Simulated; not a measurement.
# What PBE and HSE06 cost for GeCl4

The system is a crystal of composition GeCl4. A run at the HSE06 level (5 atoms, 4×4×4 k mesh) took 70 min, on 1 thread of an Arm Neoverse N1.

Cell: 5 atoms, space group C2, edges of 6.871, 6.871 and 6.276 Å, angles of 116.4°, 116.4° and 53.8°, 41.45 Å³ per atom. Single points, run with an electronic-structure code. Settings: plane waves to 420 eV with PAW; a 4×4×4 k mesh; no spin polarisation. Hardware for each run: 1 thread of an Arm Neoverse N1.

| Method | Gap (eV) | Pressure (GPa) | Largest force (eV/Å) | Wall time | Notes |
| --- | --- | --- | --- | --- | --- |
| PBE | 4.11 | – | – | 44 s | started from an earlier run; also analysis of states |
| PBEsol | 4.09 | −0.7 | 0.301 | 3.9 min | also forces, stress, bands on a path, DOS, Bader charges, populations and fields on a grid |
| HSE06 | 5.67 | −1.0 | 0.449 | 70 min | also forces, stress, bands on a path, DOS, populations and fields on a grid |

No ratio to PBE is drawn for HSE06, since the runs differ in settings. From PBE to HSE06 the gap goes from 4.11 to 5.67 eV.

The HSE06 run was launched with `dft run input.yaml --threads 1 --pin off --max-ram 2560MiB --backend cpu --events-out ev --progress --plain --runs-dir out`.

Times are wall-clock times, each measured once on a shared host, where other jobs can slow it. The times of the program are those of a development build of December 2026. Gaps are read on the k mesh, which can miss the band edges. Results belong to these settings; their convergence is not shown here.
